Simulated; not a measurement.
# AuSi2: results and run times by method

AuSi2 has 3 atoms, and is taken here as neutral and with spin multiplicity 4, which need not be its ground state. A run at the CCSD(T)/def2-TZVPP level (140 basis functions) took 25 s, on 4 threads of an Arm Neoverse V2, building on an earlier run.

Neighbour distances: Au–Si 2.47 Å, Si–Si 2.23 Å. Single points, computed with an electronic-structure code. Settings: unrestricted; no search from other starts; core potential; started from an earlier run. Each run used 4 threads of an Arm Neoverse V2.

| Method | Basis | Energy (hartree) | Correlation energy (hartree) | Wall time | Notes |
| --- | --- | --- | --- | --- | --- |
| LDA | def2-TZVP (114 functions) | −712.15605 | – | 0.80 s |  |
| PBE-D4 | def2-TZVP (114 functions) | −714.40379 | – | 3.2 s |  |
| r²SCAN-D4 | def2-TZVP (114 functions) | −714.64879 | – | 8.5 s |  |
| B3LYP-D4 | def2-TZVP (114 functions) | −714.72499 | – | 4.2 s |  |
| r²SCAN0-D4 | def2-TZVP (114 functions) | −714.57005 | – | 11 s |  |
| r²SCANh-D4 | def2-TZVP (114 functions) | −714.61678 | – | 10 s |  |
| MP2 | def2-TZVP (114 functions) | −713.18500 | −0.62911 | 1.9 s | 10 frozen orbitals |
| RPA@PBE | def2-TZVP (114 functions) | −713.41134 | −0.91170 | 2.9 s | 10 frozen orbitals |
| CCSD(T) | def2-TZVPP (140 functions) | −713.38801 | −0.83124 | 25 s | 10 frozen orbitals |

No ratio to PBE-D4/def2-TZVP is drawn for the higher levels, because of different settings or a start from an earlier run. The T1 diagnostic reaches 0.054, so coupled cluster is less dependable here than usual.

The CCSD(T)/def2-TZVPP run was launched with `dft run in.yaml --threads 4 --pin off --events-out ev --progress --plain --max-ram 3916MiB`.

Times are wall-clock times, each measured once on a host shared with other jobs, which makes it rough. The times of the program are those of a development build of December 2026. The results hold for the settings shown, and need not be converged.
